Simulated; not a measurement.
# C7H6N2 at 3 levels of theory: results, times and hardware

C7H6N2 (SMILES C#Cc1[nH]ncc1C=C) has 15 atoms, and is taken here as neutral and with spin multiplicity 1. A run at the CCSD(T)/def2-SVP level (156 basis functions) needed 4.2 min, on 2 threads of an AMD EPYC (Zen 3).

Neighbour distances include: N–N 1.32 Å, C–N 1.32 to 1.36 Å, C–C 1.21 to 1.45 Å, N–H 1.01 Å. Single points, computed with an electronic-structure code. Each one ran with 2 threads of an AMD EPYC (Zen 3).
- MP2 (def2-TZVPP, 363 functions; 9 frozen orbitals): 86 s; energy −378.98453 hartree, correlation energy −1.49246 hartree
- CCSD(T) (def2-SVP, 156 functions; 9 frozen orbitals): 4.2 min; energy −378.39768 hartree, correlation energy −1.32695 hartree

No cost ratio is given, since the runs differ in settings.

Another geometry was used too. Neighbour distances include: N–N 1.33 Å, C–N 1.32 to 1.36 Å, C–C 1.20 to 1.44 Å, N–H 1.01 Å. Single point, computed with an electronic-structure code. Settings: def2-SVP (156 functions); no search from other starts. r²SCAN-D4 took 9.6 s on 2 threads of an AMD EPYC (Zen 3). Result: energy −379.25414 hartree, HOMO–LUMO gap 3.87 eV.

The CCSD(T)/def2-SVP run was launched with `dft run input.yaml --threads 2 --pin off --max-ram 5220MiB --events-out events.jsonl --progress --plain --runs-dir runs`.

Times are wall-clock times, each measured once on a shared host, where other jobs can slow it. The times of the program are those of a development build of December 2026. Unless noted, its times include a search for a lower state from other starts. Results belong to these settings; their convergence is not shown here.
